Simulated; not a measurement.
# K7Ta8GaO24: results and run times by method

The system is a supercell of composition K7Ta8GaO24 with a charge of +2 per cell. A run at the HSE06 level (40 atoms, 1×1×1 shifted k mesh) took 79 s, on 7 threads of an Arm Neoverse V2. Every run below took under five minutes.

Cell: 40 atoms, edges of 7.971 Å, angles of 90°, 12.66 Å³ per atom. Single point with forces, populations and analysis of states, run with an electronic-structure code. Settings: plane waves to 420 eV with PAW; a 1×1×1 shifted k mesh; no spin polarisation; symmetry off. HSE06 took 79 s on 7 threads of an Arm Neoverse V2. Result: gap 3.73 eV, largest force 0.273 eV/Å.

Starting cell: 40 atoms, edges of 7.971 Å, angles of 90°, 12.66 Å³ per atom. Its atoms' positions may differ from those above. Relaxation of the atoms, run with an electronic-structure code. Further output: populations. Settings: plane waves to 420 eV with PAW; a 1×1×1 shifted k mesh; no spin polarisation; symmetry off. PBEsol took 50 s on 7 threads of an Arm Neoverse V2. Result: gap 2.20 eV.

The HSE06 run was launched with `dft run in.yaml --threads 7 --pin off --max-ram 13300MiB --runs-dir r --events-out ev --progress --plain`.

Times are wall-clock times, each measured once on a shared host, where other jobs can slow it. The program was a development build of December 2026, and later builds may differ in speed. Gaps lie between the cell's highest filled and lowest empty level on the k mesh. The 1×1×1 mesh is coarse, and a denser one would cost more. The results hold for the settings shown, and need not be converged.
